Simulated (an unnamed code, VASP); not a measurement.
# What PBE and r²SCAN cost for KNaSiF6

The system is a periodic cell of composition KNaSiF6. A run at the r²SCAN level (36 atoms, 3×5×3 k mesh) finished in 4.1 min in the unnamed code, on 1 thread of an Arm Neoverse V1.

Cell: 36 atoms, space group Pnma, edges of 9.325, 5.499 and 9.789 Å, angles of 90°, 13.94 Å³ per atom. Single points with forces, stress, populations and field gradients, computed with the unnamed code. Settings: a 3×5×3 k mesh; no spin polarisation. Hardware for each run: 1 thread of an Arm Neoverse V1.

| Method | Basis | Gap (eV) | Pressure (GPa) | Largest force (eV/Å) | Wall time | Notes |
| --- | --- | --- | --- | --- | --- | --- |
| PBE | PAW, 420 eV | 7.15 | 1.1 | 0.014 | 2.0 min |  |
| r²SCAN | PAW, 500 eV | 8.04 | −2.8 | 0.456 | 4.1 min | also fields on a grid |

No ratio is drawn from the two times, since the runs differ in settings.

The cell is the same as above. Single point with forces, stress and field gradients, computed with VASP 6.6.1. Settings: plane waves to 580 eV with PAW (F, K_sv, Na_pv, Si); a 3×5×3 k mesh; no spin polarisation. Result: gap 8.05 eV, pressure −2.7 GPa, largest force 0.343 eV/Å.

The r²SCAN (unnamed code) run was launched with `dft run input.yaml --threads 1 --pin off --max-ram 3072MiB --backend cpu --events-out ev --progress --plain --runs-dir out`.

Times are wall-clock times, each measured once on a host shared with other jobs, which makes it rough. The times of the unnamed code are those of a development build of December 2026. Gaps are read on the k mesh, which can miss the band edges. Results belong to these settings; their convergence is not shown here.
